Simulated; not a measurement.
# How long does r²SCAN take for GaGeNH5Cl?

GaGeNH5Cl has 9 atoms, and is taken here as neutral and with spin multiplicity 1. A run at the r²SCAN-D4/def2-SVP level (121 basis functions) needed 1.5 s, on 2 threads of an Intel Xeon 6975P-C (Granite Rapids). Every run below took under ten seconds.

Neighbour distances include: Ga–Ge 2.56 Å, Ge–Cl 2.21 Å, Ga–N 2.37 Å, Ge–H 1.70 Å. Single points, computed with an electronic-structure code. Each run used 2 threads of an Intel Xeon 6975P-C (Granite Rapids).

| Method | Basis | Energy (hartree) | HOMO–LUMO gap (eV) | Wall time | Notes |
| --- | --- | --- | --- | --- | --- |
| r²SCAN-D4 | def2-SVP (121 functions) | −4519.08420 | 2.97 | 1.5 s | no search from other starts |
| HF | STO-3G (55 functions) | −4463.81640 | – | 0.62 s |  |

No ratio is drawn from the two times, since the runs differ in settings.

The r²SCAN-D4/def2-SVP run was launched with `dft run input.yaml --threads 2 --pin off --max-ram 4350MiB --events-out events.jsonl --progress --plain --runs-dir runs`.

Times are wall-clock times, each measured once on a host shared with other jobs, which makes it rough. The times of the program are those of a development build of December 2026. Unless noted, its times include a search for a lower state from other starts. Results belong to these settings; their convergence is not shown here.
